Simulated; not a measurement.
# The cost of calculations on C2H5Te

C2H5Te (SMILES [CH2][Te]C) has 8 atoms, and is taken here as neutral and with spin multiplicity 2. A run at the CCSD(T)/def2-TZVPP level (182 basis functions) needed 87 s, on 4 threads of an Intel Xeon Platinum 8581C (Emerald Rapids).

Neighbour distances: C–Te 2.03 to 2.13 Å, C–H 1.08 to 1.09 Å. Single points, computed with an electronic-structure code. Settings: unrestricted; core potential. Hardware for each run: 4 threads of an Intel Xeon Platinum 8581C (Emerald Rapids).

| Method | Basis | Energy (hartree) | Correlation energy (hartree) | Dipole (D) | Wall time | Notes |
| --- | --- | --- | --- | --- | --- | --- |
| LDA | def2-TZVPP (182 functions) | −346.05156 | – | – | 0.80 s |  |
| revPBE-D4 | def2-TZVPP (182 functions) | −347.24942 | – | – | 1.2 s |  |
| B97M-V | def2-TZVPP (182 functions) | −347.19991 | – | – | 3.9 s |  |
| r²SCAN-D4 | def2-TZVPP (182 functions) | −347.26653 | – | 1.18 | 2.4 s | also forces |
| HSE06-D4 | def2-TZVPP (182 functions) | −347.11647 | – | – | 1.9 s |  |
| PBE0-D4 | def2-TZVPP (182 functions) | −347.12365 | – | – | 1.7 s |  |
| r²SCANh-D4 | def2-TZVPP (182 functions) | −347.25213 | – | – | 2.7 s |  |
| B2PLYP | def2-TZVPP (182 functions) | −346.95263 | – | – | 2.8 s | 6 frozen orbitals |
| MP2 | def2-QZVPP (346 functions) | −346.60420 | −0.97624 | – | 11 s | 6 frozen orbitals |
| RPA@PBE | def2-TZVPP (182 functions) | −346.76490 | −1.18240 | – | 3.6 s | 6 frozen orbitals |
| CCSD(T) | def2-TZVPP (182 functions) | −346.44995 | −0.82818 | – | 87 s | 6 frozen orbitals |

No ratio to LDA/def2-TZVPP is drawn for the higher levels, because of different settings or searches for a lower state.

The CCSD(T)/def2-TZVPP run was launched with `dft run in.yaml --threads 4 --pin off --events-out ev --progress --plain --max-ram 10444MiB`.

Each time is the wall time of a single run on a host shared with other jobs, which makes it rough. The times of the program are those of a development build of December 2026. Unless noted, its times include a search for a lower state from other starts. The results hold for the settings shown, and need not be converged.
